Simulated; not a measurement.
# C2H5S at 6 levels of theory: results, times and hardware

C2H5S (SMILES [CH2]SC) has 8 atoms, and is taken here as neutral and with spin multiplicity 4, which need not be its ground state. A run at the CCSD(T)/def2-SVPD level (107 basis functions) took 2.7 min, on 1 thread of an Arm Neoverse V1. Every run below took under five minutes.

Neighbour distances: C–S 1.69 to 1.79 Å, C–H 1.08 to 1.09 Å. Single points, computed with an electronic-structure code. Settings: unrestricted. Each one ran with 1 thread of an Arm Neoverse V1.

| Method | Basis | Energy (hartree) | Correlation energy (hartree) | Wall time | Notes |
| --- | --- | --- | --- | --- | --- |
| PBE | def2-SVPD (107 functions) | −476.66263 | – | 18 s |  |
| revPBE | def2-SVPD (107 functions) | −476.85491 | – | 18 s |  |
| HF | def2-SVPD (107 functions) | −475.72995 | – | 12 s |  |
| B3LYP | 6-31G* (59 functions) | −477.11018 | – | 11 s |  |
| MP2 | def2-SVPD (107 functions) | −476.12959 | −0.39965 | 10 s | 7 frozen orbitals |
| CCSD(T) | def2-SVPD (107 functions) | −476.19402 | −0.46407 | 2.7 min | 7 frozen orbitals |

No ratio to PBE/def2-SVPD is drawn for B3LYP/6-31G*, MP2/def2-SVPD or CCSD(T)/def2-SVPD, because of different settings or searches for a lower state. MP2/def2-SVPD gives 86 % of the correlation energy of CCSD(T)/def2-SVPD.

The CCSD(T)/def2-SVPD run was launched with `dft run run.yaml --threads 1 --pin off --max-ram 2610MiB --events-out events.jsonl --progress --plain --runs-dir runs`.

Each time is the wall time of a single run on a host shared with other jobs, which makes it rough. The times of the program are those of a development build of December 2026. Unless noted, its times include a search for a lower state from other starts. Results belong to these settings; their convergence is not shown here.
